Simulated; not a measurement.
# What HF and r²SCAN cost for AlGeH5O2

AlGeH5O2 has 9 atoms, and is taken here as neutral and with spin multiplicity 1. A run at the r²SCAN-D4/def2-SVP level (103 basis functions) finished in 1.6 s, on 2 threads of an Intel Xeon at 2.7 GHz. Every run below took under ten seconds.

Neighbour distances include: Al–Ge 2.81 Å, Ge–O 1.73 Å, Al–O 1.65 Å, Al–H 1.53 to 1.70 Å. Single points, computed with an electronic-structure code. Each one ran with 2 threads of an Intel Xeon at 2.7 GHz.

| Method | Basis | Energy (hartree) | Wall time | Notes |
| --- | --- | --- | --- | --- |
| r²SCAN-D4 | def2-SVP (103 functions) | −2472.36769 | 1.6 s | no search from other starts |
| HF | STO-3G (42 functions) | −2441.27654 | 0.32 s |  |

No cost ratio is given, since the runs differ in settings.

The r²SCAN-D4/def2-SVP run was launched with `dft run input.yaml --threads 2 --pin off --max-ram 4350MiB --events-out events.jsonl --progress --plain --runs-dir runs`.

Times are wall-clock times, each measured once on a host shared with other jobs, which makes it rough. The program was a development build of December 2026, and later builds may differ in speed. Unless noted, its times include a search for a lower state from other starts. Results belong to these settings; their convergence is not shown here.
